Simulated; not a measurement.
# How long does r²SCAN take for BGeSiH2?

BGeSiH2 (SMILES [SiH2][B]=[Ge]) has 5 atoms, and is taken here as neutral and with spin multiplicity 2. A run at the r²SCAN-D4/def2-SVP level (74 basis functions) needed 3.6 s, on 1 thread of an Intel Xeon Platinum 8488C (Sapphire Rapids). Every run below took under ten seconds.

Neighbour distances: B–Ge 1.89 Å, B–Si 1.84 Å, Si–H 1.48 Å. Single points, run with an electronic-structure code. Settings: unrestricted. Hardware for each run: 1 thread of an Intel Xeon Platinum 8488C (Sapphire Rapids).
- r²SCAN-D4 (def2-SVP, 74 functions; no search from other starts): 3.6 s; energy −2391.99945 hartree
- HF (STO-3G, 34 functions): 2.5 s; energy −2362.70296 hartree

No cost ratio is given, since the runs differ in settings. ⟨S²⟩ of the unrestricted determinant reaches 1.44, against 0.75 for a pure spin state.

The r²SCAN-D4/def2-SVP run was launched with `dft run input.yaml --threads 1 --pin off --max-ram 2610MiB --events-out events.jsonl --progress --plain --runs-dir runs`.

Each time is the wall time of a single run on a shared host, where other jobs can slow it. The program was a development build of December 2026, and later builds may differ in speed. Unless noted, its times include a search for a lower state from other starts. Results belong to these settings; their convergence is not shown here.
